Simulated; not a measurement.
# Timings for C6H5NO: HF and r²SCAN

C6H5NO (SMILES N#CC1=CC=CC1O) has 13 atoms, and is taken here as neutral and with spin multiplicity 1. A run at the r²SCAN-D4/def2-SVP level (137 basis functions) needed 2.6 s, on 2 threads of an Intel Xeon at 2.7 GHz. Every run below took under ten seconds.

Neighbour distances include: C–O 1.40 Å, C–N 1.15 Å, C–C 1.34 to 1.52 Å, O–H 0.96 Å. Single points, run with an electronic-structure code. Hardware for each run: 2 threads of an Intel Xeon at 2.7 GHz.

| Method | Basis | Energy (hartree) | HOMO–LUMO gap (eV) | Wall time | Notes |
| --- | --- | --- | --- | --- | --- |
| r²SCAN-D4 | def2-SVP (137 functions) | −361.08309 | 3.21 | 2.6 s | no search from other starts |
| HF | STO-3G (45 functions) | −354.83054 | – | 0.39 s |  |

No ratio is drawn from the two times, since the runs differ in settings.

The r²SCAN-D4/def2-SVP run was launched with `dft run input.yaml --threads 2 --pin off --max-ram 5220MiB --events-out events.jsonl --progress --plain --runs-dir runs`.

Each time is the wall time of a single run on a host shared with other jobs, which makes it rough. The times of the program are those of a development build of December 2026. Unless noted, its times include a search for a lower state from other starts. Results belong to these settings; their convergence is not shown here.
